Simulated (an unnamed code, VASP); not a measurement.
# In16P16 at 3 levels of theory: results, times and hardware

The system is a slab of composition In16P16. A run at the HSE06 level (32 atoms, 3×4×1 k mesh) needed 68 s in the unnamed code, on one NVIDIA GB300 GPU and 8 threads of an Arm Neoverse V2.

Cell: 32 atoms, edges of 6.808, 4.149 and 39.350 Å, angles of 90°. Single points with forces, populations and analysis of states, computed with the unnamed code. Settings: a 3×4×1 k mesh; no spin polarisation. Hardware for each run: one NVIDIA GB300 GPU and 8 threads of an Arm Neoverse V2.

| Method | Basis | Gap (eV) | Largest force (eV/Å) | Wall time |
| --- | --- | --- | --- | --- |
| r²SCAN | PAW, 500 eV | 1.26 | 0.101 | 6.0 s |
| HSE06 | PAW, 420 eV | 1.60 | 0.110 | 68 s |

No ratio is drawn from the two times, since the runs differ in settings.

Another structure of this composition: 32 atoms, edges of 4.156, 5.878 and 44.173 Å, angles of 90°. Single point with forces and stress, computed with VASP 6.6.1. Settings: plane waves to 400 eV with PAW (In_d, P); a 6×4×1 k mesh; no spin polarisation. PBEsol result: gap 0.77 eV, largest force 0.005 eV/Å.

The HSE06 run was launched with `dft run in.yaml --threads 8 --pin off --max-ram 118750MiB --runs-dir r --events-out ev --progress --plain --backend cuda --devices 0,`.

Each time is the wall time of a single run on a host shared with other jobs, which makes it rough. Other jobs may have used the GPU too. The unnamed code was a development build of December 2026, and later builds may differ in speed. Gaps lie between the cell's highest filled and lowest empty level on the k mesh. Results belong to these settings; their convergence is not shown here.
